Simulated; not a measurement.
BSbNH5: results and run times by method

BSbNH5 has 8 atoms, and is taken here with a charge of +1 and with spin multiplicity 2. A run at the PBE0-DH/def2-TZVPP level (182 basis functions) finished in 25 s, on 2 threads of an Arm Neoverse V2. Every run below took under a minute.

Neighbour distances include: B–Sb 2.25 Å, B–N 1.38 Å, Sb–H 1.71 Å, N–H 1.01 Å. Single point with forces, run with an electronic-structure code. Settings: def2-TZVPD (175 functions); unrestricted; core potential. BHLYP-D3(BJ) took 29 s on 2 threads of an Arm Neoverse V2. Result: energy −322.48902 hartree.

Another geometry was used too. Neighbour distances include: B–Sb 2.43 Å, B–N 1.33 Å, Sb–H 1.46 to 1.63 Å, N–H 1.06 to 1.07 Å. The geometry need not be a minimum. Single point, computed with an electronic-structure code. Settings: def2-TZVPP (182 functions); unrestricted; core potential. PBE0-DH (6 frozen orbitals) took 25 s on 2 threads of an Arm Neoverse V2. Result: energy −322.39328 hartree.

The PBE0-DH/def2-TZVPP run was launched with:
    dft run in.yaml --threads 2 --pin off --events-out ev --progress --plain --max-ram 4352MiB

Each time is the wall time of a single run on a host shared with other jobs, which makes it rough. The times of the program are those of a development build of December 2026. Unless noted, its times include a search for a lower state from other starts. The results hold for the settings shown, and need not be converged.
